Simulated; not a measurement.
# Timings for Cd2TeO: PBE, HSE06 and more

The system is a crystal of composition Cd2TeO. A run at the HSE06 level (8 atoms, 4×2×4 k mesh) needed 7.0 min, on 4 threads of an Arm Neoverse N1. Every run below took under ten minutes.

Cell: 8 atoms, space group Pmn2_1, edges of 4.126, 8.439 and 5.344 Å, angles of 90°, 23.26 Å³ per atom. Single points with forces, stress and bands on a path, computed with an electronic-structure code. Settings: no spin polarisation. Each run used 4 threads of an Arm Neoverse N1.

| Method | Basis | k mesh | Gap (eV) | Pressure (GPa) | Largest force (eV/Å) | Wall time | Notes |
| --- | --- | --- | --- | --- | --- | --- | --- |
| PBE | PAW, 420 eV | 6×4×6 | none | 2.0 | 0.111 | 82 s | also fields on a grid |
| r²SCAN | PAW, 500 eV | 6×4×6 | none | 0.0 | 0.004 | 67 s |  |
| HSE06 | PAW, 420 eV | 4×2×4 | none | 0.1 | 0.087 | 7.0 min |  |

No ratio to PBE is drawn for r²SCAN or HSE06, since the runs differ in settings.

Starting cell: 8 atoms, space group Pmn2_1, edges of 4.113, 8.495 and 5.575 Å, angles of 90°, 24.35 Å³ per atom. Relaxation of cell and atoms, computed with an electronic-structure code. Settings: plane waves to 500 eV with PAW; a 6×4×4 k mesh; no spin polarisation. r²SCAN took 5.5 min on 4 threads of an Arm Neoverse N1. Result: relaxed volume 23.26 Å³/atom, no gap.

The HSE06 run was launched with `dft run input.yaml --threads 4 --pin off --max-ram 5529MiB --backend cpu --events-out ev --progress --plain --runs-dir out`.

Times are wall-clock times, each measured once on a host shared with other jobs, which makes it rough. The times of the program are those of a development build of December 2026. The results hold for the settings shown, and need not be converged.
